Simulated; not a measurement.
# C5HF7: results and run times by method

C5HF7 (SMILES FC1=C(F)C(F)(F)C(F)(F)C1F) has 13 atoms, and is taken here as neutral and with spin multiplicity 1. A run at the CCSD(T)/def2-TZVPP level (386 basis functions) finished in 41 s, on one NVIDIA H100 GPU and 4 threads of an AMD EPYC 7R13 (Zen 3). Every run below took under a minute.

Neighbour distances: C–F 1.31 to 1.37 Å, C–C 1.33 to 1.56 Å, C–H 1.09 Å. Single points, computed with an electronic-structure code. Hardware for each run: one NVIDIA H100 GPU and 4 threads of an AMD EPYC 7R13 (Zen 3).

| Method | Basis | Energy (hartree) | Correlation energy (hartree) | HOMO–LUMO gap (eV) | Dipole (D) | Wall time | Notes |
| --- | --- | --- | --- | --- | --- | --- | --- |
| BLYP-D4 | def2-TZVPP (386 functions) | −890.27846 | – | 5.31 | – | 8.0 s |  |
| revPBE-D4 | def2-TZVPP (386 functions) | −890.11672 | – | 5.35 | – | 9.0 s |  |
| B97M-V | def2-TZVPP (386 functions) | −890.12782 | – | 5.96 | – | 12 s |  |
| r²SCAN-D4 | def2-TZVPP (386 functions) | −889.98854 | – | 5.79 | 1.70 | 9.0 s | also forces |
| CAM-B3LYP-D4 | def2-TZVPP (386 functions) | −890.13263 | – | 10.21 | – | 8.0 s |  |
| HSE06-D4 | def2-TZVPP (386 functions) | −889.46417 | – | 6.90 | – | 9.5 s |  |
| PBE0-D4 | def2-TZVPP (386 functions) | −889.50189 | – | 7.69 | – | 9.0 s |  |
| PBE-QIDH | def2-TZVPP (386 functions) | −889.37015 | – | – | – | 6.5 s | 12 frozen orbitals |
| MP2 | def2-QZVPP (714 functions) | −889.06462 | −2.70910 | – | – | 7.5 s | 12 frozen orbitals |
| RPA@PBE | def2-TZVPP (386 functions) | −889.90422 | −3.73817 | – | – | 6.0 s | 12 frozen orbitals |
| CCSD(T) | def2-TZVPP (386 functions) | −888.91258 | −2.59438 | – | – | 41 s | 12 frozen orbitals |

No ratio to BLYP-D4/def2-TZVPP is drawn for the higher levels, because of different settings or a GPU on a shared host.

The CCSD(T)/def2-TZVPP run was launched with `dft run in.yaml --threads 4 --pin off --events-out ev --progress --plain --max-ram 66560MiB --backend cuda --devices 0, --max-vram 37GiB`.

Each time is the wall time of a single run on a shared host, where other jobs can slow it. Other jobs may have used the GPU too. The times of the program are those of a development build of December 2026. Unless noted, its times include a search for a lower state from other starts. The results hold for the settings shown, and need not be converged.
